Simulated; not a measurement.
# How long does PBE0 take for Ge14H20?

Ge14H20 has 34 atoms, and is taken here as neutral and with spin multiplicity 3, which need not be its ground state. A run at the PBE0-D4/def2-TZVP level (792 basis functions) took 47 s, on one NVIDIA H100 GPU and 4 threads of an AMD EPYC 7R13 (Zen 3). Every run below took under a minute.

Neighbour distances: Ge–Ge 2.45 Å, Ge–H 1.56 Å. Single points, run with an electronic-structure code. Settings: def2-TZVP (792 functions); unrestricted; no search from other starts; density fitting. Each run used one NVIDIA H100 GPU and 4 threads of an AMD EPYC 7R13 (Zen 3).

| Method | Energy (hartree) | Wall time | Notes |
| --- | --- | --- | --- |
| PBE-D4 | −29085.86674 | 36 s | started from an earlier run |
| PBE0-D4 | −29086.62145 | 47 s |  |

No cost ratio is given, since the runs differ in settings.

The PBE0-D4 run was launched with `dft run in.yaml --threads 4 --pin off --events-out ev --progress --plain --max-ram 66560MiB --backend cuda --devices 0, --max-vram 37GiB`.

Each time is the wall time of a single run on a host shared with other jobs, which makes it rough. Other jobs may have used the GPU too. The times of the program are those of a development build of December 2026. The results hold for the settings shown, and need not be converged.
